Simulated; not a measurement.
# Li2AgHg: results and run times by method

The system is a crystal of composition Li2AgHg. A relaxation of cell and atoms at the r²SCAN level (4 atoms, 12×12×12 k mesh) finished in 64 s, on 1 thread of an Intel Xeon Platinum 8259CL (Cascade Lake). Every run below took under five minutes.

Starting cell: 4 atoms, space group Fm-3m, edges of 4.507 Å, angles of 60°, 16.18 Å³ per atom. Relaxations of cell and atoms, run with an electronic-structure code. Settings: a 12×12×12 k mesh; no spin polarisation.
- PBE (plane waves to 420 eV with PAW): 22 s on 1 thread of an Arm Neoverse V2; relaxed volume 17.00 Å³/atom, no gap
- r²SCAN (plane waves to 500 eV with PAW): 64 s on 1 thread of an Intel Xeon Platinum 8259CL (Cascade Lake); relaxed volume 16.38 Å³/atom, no gap

No ratio is drawn from the two times, since the runs differ in hardware and settings.

The r²SCAN run was launched with `dft run input.yaml --threads 1 --pin off --max-ram 2560MiB --backend cpu --events-out ev --progress --plain --runs-dir out`.

Each time is the wall time of a single run on a shared host, where other jobs can slow it. The program was a development build of December 2026, and later builds may differ in speed. The results hold for the settings shown, and need not be converged.
